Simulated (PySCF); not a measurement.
# The cost of calculations on CH7NO2Si3

CH7NO2Si3 (SMILES N#C[SiH2]O[SiH2]O[SiH3]) has 14 atoms, and is taken here as neutral and with spin multiplicity 1. A TDDFT calculation at the HSE06 level (255 basis functions) finished in 76 s in PySCF, on 1 thread of an Arm Neoverse V1. Every run below took under five minutes.

Neighbour distances: Si–O 1.61 to 1.63 Å, Si–C 1.87 Å, C–N 1.15 Å, Si–H 1.45 to 1.46 Å. TDDFT calculations with polarisability, run with PySCF 2.14.0 (with in-house routines). Settings: density fitting.

| Method | Basis | Lowest singlet excitation (eV) | HOMO–LUMO gap (eV) | Wall time | Hardware | Notes |
| --- | --- | --- | --- | --- | --- | --- |
| HSE06 | Sadlej pVTZ (255 functions) | 6.35 | 6.70 | 76 s | 1 thread, Arm Neoverse V1 | 1 singlet; Tamm–Dancoff |
| PBE0 | def2-SVPD (214 functions) | 6.52 | 7.55 | 33 s | 1 thread, Arm Neoverse V2 | 6 singlets and 2 triplets |

No ratio is drawn from the two times, since the runs differ in hardware and settings.

Times are wall-clock times, each measured once on a shared host, where other jobs can slow it. The results hold for the settings shown, and need not be converged.
